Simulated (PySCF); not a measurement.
# C3H13BrOSi3 at 2 levels of theory: results, times and hardware

C3H13BrOSi3 (SMILES C[Si](C)(C)[SiH2]O[SiH2]Br) has 21 atoms, and is taken here as neutral and with spin multiplicity 1. A run at the B3LYP/def2-SVP level (207 basis functions) needed 28 s in PySCF, on 1 thread of an Intel Xeon Platinum 8488C (Sapphire Rapids). Every run below took under five minutes.

Neighbour distances include: Si–Br 2.21 Å, Si–Si 2.33 Å, Si–O 1.59 to 1.65 Å, Si–C 1.91 to 1.92 Å. Single point, computed with PySCF 2.14.0 (with in-house routines). Settings: def2-SVP (207 functions); density fitting. B3LYP took 28 s on 1 thread of an Intel Xeon Platinum 8488C (Sapphire Rapids). Result: energy −3639.50434 hartree, HOMO–LUMO gap 7.02 eV, dipole 1.23 D.

The geometry is the same as above. NMR calculation, run with PySCF 2.14.0 (with in-house routines). Settings: 6-31G* (168 functions); density fitting. KT2 took 61 s on 1 thread of an Intel Xeon Platinum 8488C (Sapphire Rapids). Result: mean C shielding 195.1 ppm, mean H shielding 30.30 ppm, HOMO–LUMO gap 5.13 eV.

Each time is the wall time of a single run on a host shared with other jobs, which makes it rough. The results hold for the settings shown, and need not be converged.
